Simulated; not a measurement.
What PBE and HSE06 cost for ZnSi48C4H26

The system is a slab of composition ZnSi48C4H26. A run at the HSE06-D3(BJ) level (79 atoms, 1×1×1 k mesh) finished in 14 s, on one NVIDIA H100 GPU and 4 threads of an AMD EPYC 7R13 (Zen 3).

Cell: 79 atoms, edges of 10.862, 10.862 and 23.428 Å, angles of 90°. Single points, computed with an electronic-structure code. Settings: a 1×1×1 k mesh; no spin polarisation. Hardware for each run: one NVIDIA H100 GPU and 4 threads of an AMD EPYC 7R13 (Zen 3).

Method        Basis        Gap (eV)  Largest force (eV/Å)  Wall time  Notes
LDA           PAW, 420 eV  0.47      0.560                 3.9 s      also forces
PBE           PAW, 420 eV  0.50      0.384                 3.6 s      also forces
r²SCAN        PAW, 500 eV  0.59      0.493                 6.9 s      also forces
HSE06-D3(BJ)  PAW, 420 eV  0.90      –                     14 s

No ratio to PBE is drawn for r²SCAN or HSE06-D3(BJ), since the runs differ in settings. The gap is 0.40 eV wider with HSE06-D3(BJ) than with PBE.

Times are wall-clock times, each measured once on a shared host, where other jobs can slow it. Other jobs may have used the GPU too. The program was a development build of December 2026, and later builds may differ in speed. Gaps lie between the cell's highest filled and lowest empty level on the k mesh. Results belong to these settings; their convergence is not shown here.
